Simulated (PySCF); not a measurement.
How long does PBE0 take for C7H5N?

C7H5N (SMILES C#CC=C(C#N)C=C) has 13 atoms, and is taken here as neutral and with spin multiplicity 1. An NMR calculation at the PBE0/pcSseg-1 level (161 basis functions) finished in 20 s in PySCF, on 1 thread of an Arm Neoverse V2. Every run below took under a minute.

Neighbour distances: C–N 1.15 Å, C–C 1.20 to 1.45 Å, C–H 1.05 to 1.08 Å. NMR calculations with field gradients, computed with PySCF 2.14.0 (with in-house routines). Settings: density fitting. Each run used 1 thread of an Arm Neoverse V2.

Method    Basis                     Mean C shielding (ppm)  Mean H shielding (ppm)  HOMO–LUMO gap (eV)  Wall time  Notes
LC-ωPBE   STO-3G (45 functions)     139.5                   27.02                   9.98                6.7 s
PBE0      pcSseg-1 (161 functions)  65.7                    25.72                   4.68                20 s       also a triplet excitation and fields on a grid
mPW1PW91  pcSseg-1 (161 functions)  65.1                    25.79                   4.68                19 s       also a triplet excitation

No ratio to LC-ωPBE/STO-3G is drawn for PBE0/pcSseg-1 or mPW1PW91/pcSseg-1, since the runs differ in settings.

Each time is the wall time of a single run on a shared host, where other jobs can slow it. Results belong to these settings; their convergence is not shown here.
